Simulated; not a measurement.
Rb2F3 at 10 levels of theory: results, times and hardware

Rb2F3 has 5 atoms, and is taken here as neutral and with spin multiplicity 2. A run at the CCSD(T)/def2-SVP level (90 basis functions) finished in 27 s, on 4 threads of an Arm Neoverse V2, building on an earlier run. Every run below took under a minute.

Neighbour distances: Rb–Rb 3.75 Å, Rb–F 2.48 to 2.67 Å. Single points, run with an electronic-structure code. Settings: unrestricted; no search from other starts. Each run used 4 threads of an Arm Neoverse V2.

Method        Basis                      Energy (hartree)  Correlation energy (hartree)  Dipole (D)  Wall time  Notes
PBE-D4        def2-TZVP (159 functions)  −347.67418        –                             –           3.3 s      core potential; started from an earlier run
revPBE-D4     def2-TZVP (159 functions)  −347.90361        –                             –           3.6 s      core potential; started from an earlier run
r²SCAN-D4     def2-TZVP (159 functions)  −347.86437        –                             0.22        6.5 s      core potential; started from an earlier run; also forces
HF            STO-3G (59 functions)      −6109.35610       –                             –           0.70 s
BHLYP-D4      def2-TZVP (159 functions)  −347.74689        –                             –           4.1 s      core potential; started from an earlier run
CAM-B3LYP-D4  def2-TZVP (159 functions)  −347.84525        –                             –           4.5 s      core potential; started from an earlier run
PBE0-D4       def2-TZVP (159 functions)  −347.65671        –                             –           3.8 s      core potential; started from an earlier run
MP2           def2-TZVP (159 functions)  −347.02623        −0.91075                      –           2.8 s      3 frozen orbitals; core potential; started from an earlier run
RPA@PBE       def2-TZVP (159 functions)  −347.47196        −1.41298                      –           6.0 s      3 frozen orbitals; core potential; started from an earlier run
CCSD(T)       def2-SVP (90 functions)    −346.44862        −0.71447                      –           27 s       3 frozen orbitals; core potential; started from an earlier run

No ratio to PBE-D4/def2-TZVP is drawn for the higher levels, because of different settings or a start from an earlier run.

The CCSD(T)/def2-SVP run was launched with:
    dft run in.yaml --threads 4 --pin off --events-out ev --progress --plain --max-ram 3916MiB

Each time is the wall time of a single run on a shared host, where other jobs can slow it. The times of the program are those of a development build of December 2026. The results hold for the settings shown, and need not be converged.
